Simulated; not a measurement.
# How long does PBE0 take for C8H18W?

C8H18W has 27 atoms, and is taken here with a charge of +1 and with spin multiplicity 2. A run at the PBE0-D4/def2-TZVP level (396 basis functions) finished in 5.1 min, on 4 threads of an Arm Neoverse V2.

Neighbour distances: W–C 1.77 to 2.12 Å, C–C 1.49 to 1.55 Å, C–H 1.11 to 1.12 Å. Single points, run with an electronic-structure code. Settings: def2-TZVP (396 functions); unrestricted; no search from other starts; core potential. Each run used 4 threads of an Arm Neoverse V2.

| Method | Energy (hartree) | Wall time | Notes |
| --- | --- | --- | --- |
| PBE-D4 | −382.19452 | 39 s | started from an earlier run |
| PBE0-D4 | −382.18114 | 5.1 min |  |
| r²SCANh-D4 | −382.38161 | 5.5 min | started from an earlier run |

No ratio to PBE-D4 is drawn for PBE0-D4 or r²SCANh-D4, because of different settings or a start from an earlier run.

The PBE0-D4 run was launched with `dft run in.yaml --threads 4 --pin off --events-out ev --progress --plain --max-ram 6963MiB`.

Times are wall-clock times, each measured once on a shared host, where other jobs can slow it. The program was a development build of December 2026, and later builds may differ in speed. The results hold for the settings shown, and need not be converged.
